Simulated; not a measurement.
How long does CCSD(T) take for GaBGeSiH4?

GaBGeSiH4 (SMILES [BH]1[SiH]2[GaH][GeH]12) has 8 atoms, and is taken here as neutral and with spin multiplicity 1. A run at the CCSD(T)/def2-SVP level (116 basis functions) took 7.5 s, on 2 threads of an Intel Xeon 6975P-C (Granite Rapids). Every run below took under ten seconds.

Neighbour distances include: Ga–Ge 2.42 Å, Ge–Si 2.78 Å, Ga–Si 2.37 Å, B–Ge 2.01 Å. Single points, run with an electronic-structure code. Each one ran with 2 threads of an Intel Xeon 6975P-C (Granite Rapids).

Method   Basis                       Energy (hartree)  Correlation energy (hartree)  HOMO–LUMO gap (eV)  Dipole (D)  Wall time  Notes
PBE0     def2-TZVPD (224 functions)  −4317.90465       –                             4.51                1.26        6.6 s      also forces
MP2      def2-TZVPP (225 functions)  −4315.20946       −0.69692                      –                   –           4.8 s      24 frozen orbitals
CCSD(T)  def2-SVP (116 functions)    −4314.53841       −0.66525                      –                   –           7.5 s      24 frozen orbitals

No ratio to PBE0/def2-TZVPD is drawn for MP2/def2-TZVPP or CCSD(T)/def2-SVP, since the runs differ in settings.

The CCSD(T)/def2-SVP run was launched with:
    dft run input.yaml --threads 2 --pin off --max-ram 4350MiB --events-out events.jsonl --progress --plain --runs-dir runs

Each time is the wall time of a single run on a shared host, where other jobs can slow it. The program was a development build of December 2026, and later builds may differ in speed. Unless noted, its times include a search for a lower state from other starts. The results hold for the settings shown, and need not be converged.
